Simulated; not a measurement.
# ZnClF at 8 levels of theory: results, times and hardware

ZnClF has 3 atoms, and is taken here with a charge of +1 and with spin multiplicity 2. A run at the CCSD(T)/def2-TZVPP level (137 basis functions) took 22 s, on 4 threads of an Arm Neoverse V1. Every run below took under five minutes.

Neighbour distances: Zn–Cl 2.07 Å, Zn–F 1.74 Å. Single points, computed with an electronic-structure code. Settings: unrestricted. Each one ran with 4 threads of an Arm Neoverse V1.

| Method | Basis | Energy (hartree) | Correlation energy (hartree) | Wall time | Notes |
| --- | --- | --- | --- | --- | --- |
| PBE-D4 | def2-TZVPP (137 functions) | −2338.60973 | – | 18 s |  |
| r²SCAN-D4 | def2-TZVPP (137 functions) | −2339.06617 | – | 67 s |  |
| B3LYP-D4 | def2-TZVPP (137 functions) | −2339.20917 | – | 21 s |  |
| PBE0-D4 | def2-TZVPP (137 functions) | −2338.64694 | – | 18 s |  |
| ωB97M-V | def2-TZVPP (137 functions) | −2338.99436 | – | 61 s |  |
| B2PLYP | def2-TZVPP (137 functions) | −2338.67951 | – | 66 s | 15 frozen orbitals |
| MP2 | def2-QZVPP (227 functions) | −2337.51952 | −0.96978 | 26 s | 15 frozen orbitals |
| CCSD(T) | def2-TZVPP (137 functions) | −2337.38115 | −0.89586 | 22 s | 15 frozen orbitals |

No ratio to PBE-D4/def2-TZVPP is drawn for the higher levels, because of different settings or searches for a lower state.

The CCSD(T)/def2-TZVPP run was launched with `dft run in.yaml --threads 4 --pin off --events-out ev --progress --plain --max-ram 10444MiB`.

Each time is the wall time of a single run on a host shared with other jobs, which makes it rough. The program was a development build of December 2026, and later builds may differ in speed. Unless noted, its times include a search for a lower state from other starts. The results hold for the settings shown, and need not be converged.
